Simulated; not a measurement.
Timings for NSO2: HF and r²SCAN

NSO2 (SMILES o1n2o[s+]12) has 4 atoms, and is taken here with a charge of +1 and with spin multiplicity 1. A run at the r²SCAN-D4/def2-SVP level (60 basis functions) took 2.0 s, on 1 thread of an Intel Xeon at 2.5 GHz (Skylake/Cascade Lake). Every run below took under ten seconds.

Neighbour distances: S–O 1.59 Å, N–S 1.60 Å, N–O 1.45 Å. Single points, computed with an electronic-structure code. Hardware for each run: 1 thread of an Intel Xeon at 2.5 GHz (Skylake/Cascade Lake).

Method     Basis                    Energy (hartree)  Wall time  Notes
r²SCAN-D4  def2-SVP (60 functions)  −602.35940        2.0 s      no search from other starts
HF         STO-3G (24 functions)    −594.08450        0.35 s

No ratio is drawn from the two times, since the runs differ in settings.

The r²SCAN-D4/def2-SVP run was launched with:
    dft run input.yaml --threads 1 --pin off --max-ram 2610MiB --events-out events.jsonl --progress --plain --runs-dir runs

Each time is the wall time of a single run on a shared host, where other jobs can slow it. The program was a development build of December 2026, and later builds may differ in speed. Unless noted, its times include a search for a lower state from other starts. The results hold for the settings shown, and need not be converged.
